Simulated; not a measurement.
# The cost of calculations on C2H6Si

C2H6Si has 9 atoms, and is taken here with a charge of −1 and with spin multiplicity 2. A run at the CCSD(T)/def2-TZVPD level (171 basis functions) finished in 4.2 min, on 4 threads of an Arm Neoverse V1, building on an earlier run. Every run below took under five minutes.

Neighbour distances: Si–C 1.91 Å, C–H 1.09 to 1.10 Å. Single points, run with an electronic-structure code. Settings: def2-TZVPD (171 functions); unrestricted; no search from other starts; started from an earlier run. Each run used 4 threads of an Arm Neoverse V1.

| Method | Energy (hartree) | Correlation energy (hartree) | Wall time | Notes |
| --- | --- | --- | --- | --- |
| PBE-D4 | −369.05749 | – | 1.9 s |  |
| r²SCAN-D4 | −369.23967 | – | 4.1 s |  |
| PBE0-D4 | −369.09918 | – | 2.3 s |  |
| CCSD(T) | −368.67396 | −0.53025 | 4.2 min | 7 frozen orbitals |

No ratio to PBE-D4 is drawn for r²SCAN-D4, PBE0-D4 or CCSD(T), because of different settings or a start from an earlier run. The highest filled level lies above zero in at least one run, where the extra charge is then held only by the finite basis.

Another geometry was used too. Neighbour distances: Si–C 1.99 Å, C–H 1.11 Å. Single points, computed with an electronic-structure code. Settings: def2-TZVP (135 functions); unrestricted. Each one ran with 1 thread of an Arm Neoverse V1.

| Method | Energy (hartree) | Correlation energy (hartree) | Wall time | Notes |
| --- | --- | --- | --- | --- |
| PBE | −369.04840 | – | 4.8 s |  |
| HF | −368.14089 | – | 2.2 s |  |
| MP2 | −368.60025 | −0.45935 | 3.3 s | 7 frozen orbitals |

No ratio to PBE is drawn for MP2, because of searches for a lower state.

The CCSD(T)/def2-TZVPD run was launched with `dft run in.yaml --threads 4 --pin off --events-out ev --progress --plain --max-ram 3916MiB`.

Each time is the wall time of a single run on a shared host, where other jobs can slow it. The program was a development build of December 2026, and later builds may differ in speed. Unless noted, its times include a search for a lower state from other starts. Results belong to these settings; their convergence is not shown here.
